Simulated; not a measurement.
# The cost of calculations on Zr2H

The system is a crystal of composition Zr2H. A run at the r²SCAN level (6 atoms, 8×8×8 k mesh) took 6.8 s, on 1 thread of an Intel Xeon 6975P-C (Granite Rapids).

Cell: 6 atoms, space group Pn-3m, edges of 4.649 Å, angles of 90°, 16.74 Å³ per atom. Single points with forces and stress, computed with an electronic-structure code. Settings: an 8×8×8 k mesh; no spin polarisation. Each run used 1 thread of an Intel Xeon 6975P-C (Granite Rapids).
- PBE (plane waves to 420 eV with PAW; also bands on a path, DOS, Bader charges and populations): 38 s; no gap, pressure 0.0 GPa
- r²SCAN (plane waves to 500 eV with PAW): 6.8 s; no gap, pressure 0.2 GPa

No ratio is drawn from the two times, since the runs differ in settings.

The r²SCAN run was launched with `dft run input.yaml --threads 1 --pin off --max-ram 2560MiB --backend cpu --events-out ev --progress --plain --runs-dir out`.

Times are wall-clock times, each measured once on a host shared with other jobs, which makes it rough. The times of the program are those of a development build of December 2026. Results belong to these settings; their convergence is not shown here.
